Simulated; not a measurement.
C5B5 at 7 levels of theory: results, times and hardware

C5B5 has 10 atoms, and is taken here with a charge of −1 and with spin multiplicity 1. A run at the CCSD(T)/def2-SVPD level (200 basis functions) needed 48 s, on 4 threads of an Intel Xeon 6975P-C (Granite Rapids), building on an earlier run. Every run below took under a minute.

Neighbour distances: C–C 1.35 to 1.47 Å, B–C 1.40 to 1.57 Å, B–B 1.61 to 1.90 Å. Single points, computed with an electronic-structure code. Settings: no search from other starts; started from an earlier run. Each one ran with 4 threads of an Intel Xeon 6975P-C (Granite Rapids).

Method     Basis                       Energy (hartree)  Correlation energy (hartree)  HOMO–LUMO gap (eV)  Wall time  Notes
BLYP-D4    def2-TZVPD (370 functions)  −314.53160        –                             0.74                3.4 s
revPBE-D4  def2-TZVPD (370 functions)  −314.57987        –                             0.74                3.4 s
r²SCAN-D4  def2-TZVPD (370 functions)  −314.41421        –                             0.85                10 s
PBE0-D4    def2-TZVPD (370 functions)  −314.18619        –                             1.95                5.5 s
B2PLYP     def2-TZVPD (370 functions)  −314.30431        –                             –                   17 s       10 frozen orbitals
MP2        def2-TZVPD (370 functions)  −313.71460        −1.24436                      –                   49 s       10 frozen orbitals
CCSD(T)    def2-SVPD (200 functions)   −313.31852        −1.18211                      –                   48 s       10 frozen orbitals

No ratio to BLYP-D4/def2-TZVPD is drawn for the higher levels, because of different settings or a start from an earlier run. The T1 diagnostic reaches 0.046, so coupled cluster is less dependable here than usual.

The CCSD(T)/def2-SVPD run was launched with:
    dft run in.yaml --threads 4 --pin off --events-out ev --progress --plain --max-ram 4787MiB

Times are wall-clock times, each measured once on a shared host, where other jobs can slow it. The program was a development build of December 2026, and later builds may differ in speed. The results hold for the settings shown, and need not be converged.
